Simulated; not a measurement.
# GdIn3 at 3 levels of theory: results, times and hardware

The system is a crystal of composition GdIn3. A relaxation of cell and atoms at the r²SCAN level (4 atoms, 10×10×10 k mesh) finished in 5.2 min, on 1 thread of an Arm Neoverse V1. Every run below took under ten minutes.

Starting cell: 4 atoms, space group Pm-3m, edges of 4.639 Å, angles of 90°, 24.96 Å³ per atom. Relaxations of cell and atoms, run with an electronic-structure code. Settings: spin-polarised.

| Method | Basis | k mesh | Relaxed volume (Å³/atom) | Gap (eV) | Net moment (μB) | Wall time | Hardware | Notes |
| --- | --- | --- | --- | --- | --- | --- | --- | --- |
| PBE | PAW, 420 eV | 5×5×5 | 25.49 | none | 6.90 | 12 s | 2 threads, Arm Neoverse V2 |  |
| revPBE | PAW, 420 eV | 5×5×5 | 26.23 | none | 6.91 | 15 s | 2 threads, Arm Neoverse V2 |  |
| r²SCAN | PAW, 500 eV | 10×10×10 | 24.83 | none | 7.12 | 5.2 min | 1 thread, Arm Neoverse V1 | also populations |

No ratio to PBE is drawn for r²SCAN, since the runs differ in hardware and settings.

The r²SCAN run was launched with `dft run input.yaml --threads 1 --pin off --max-ram 2560MiB --backend cpu --events-out ev --progress --plain --runs-dir out`.

Times are wall-clock times, each measured once on a host shared with other jobs, which makes it rough. The times of the program are those of a development build of December 2026. With spin, its times can include a search for a lower state. Some runs may not have reached the lowest state. The results hold for the settings shown, and need not be converged.
